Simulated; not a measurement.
What HF and r²SCAN cost for C4H14BN

C4H14BN (SMILES [BH3-][NH+](CC)CC) has 20 atoms, and is taken here as neutral and with spin multiplicity 1. A run at the r²SCAN-D4/def2-SVP level (154 basis functions) finished in 2.0 s, on 4 threads of an Arm Neoverse V1. Every run below took under ten seconds.

Neighbour distances include: C–N 1.46 to 1.47 Å, C–C 1.52 Å, B–N 1.65 Å, N–H 1.02 Å. Single points, run with an electronic-structure code. Each run used 4 threads of an Arm Neoverse V1.

Method     Basis                     Energy (hartree)  Wall time  Notes
r²SCAN-D4  def2-SVP (154 functions)  −240.11596        2.0 s      no search from other starts
HF         STO-3G (44 functions)     −235.90971        0.18 s

No cost ratio is given, since the runs differ in settings.

The r²SCAN-D4/def2-SVP run was launched with:
    dft run input.yaml --threads 4 --pin off --max-ram 7830MiB --events-out events.jsonl --progress --plain --runs-dir runs

Each time is the wall time of a single run on a host shared with other jobs, which makes it rough. The program was a development build of December 2026, and later builds may differ in speed. Unless noted, its times include a search for a lower state from other starts. The results hold for the settings shown, and need not be converged.
